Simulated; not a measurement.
# C3H9FZr at 2 levels of theory: results, times and hardware

C3H9FZr has 14 atoms, and is taken here with a charge of +1 and with spin multiplicity 2. A run at the PBE0/def2-SVPD level (189 basis functions) finished in 45 s, on 2 threads of an Intel Xeon Platinum 8488C (Sapphire Rapids). Every run below took under five minutes.

Neighbour distances: Zr–F 1.91 Å, Zr–C 2.21 Å, C–H 1.10 to 1.11 Å. Single point, computed with an electronic-structure code. Settings: def2-SVPD (189 functions); unrestricted; core potential. PBE0 took 45 s on 2 threads of an Intel Xeon Platinum 8488C (Sapphire Rapids). Result: energy −265.93726 hartree.

Another geometry was used too. Neighbour distances: Zr–F 1.90 Å, Zr–C 2.21 to 2.22 Å, C–H 1.10 Å. Single point, run with an electronic-structure code. Settings: cc-pVTZ-DK (323 functions); unrestricted. PBE-D3(BJ) took 69 s on 4 threads of an AMD EPYC. Result: energy −3817.26433 hartree.

The PBE0/def2-SVPD run was launched with `dft run input.yaml --threads 2 --pin off --max-ram 6090MiB --events-out events.jsonl --progress --plain --runs-dir runs`.

Times are wall-clock times, each measured once on a shared host, where other jobs can slow it. The times of the program are those of a development build of December 2026. Unless noted, its times include a search for a lower state from other starts. The results hold for the settings shown, and need not be converged.
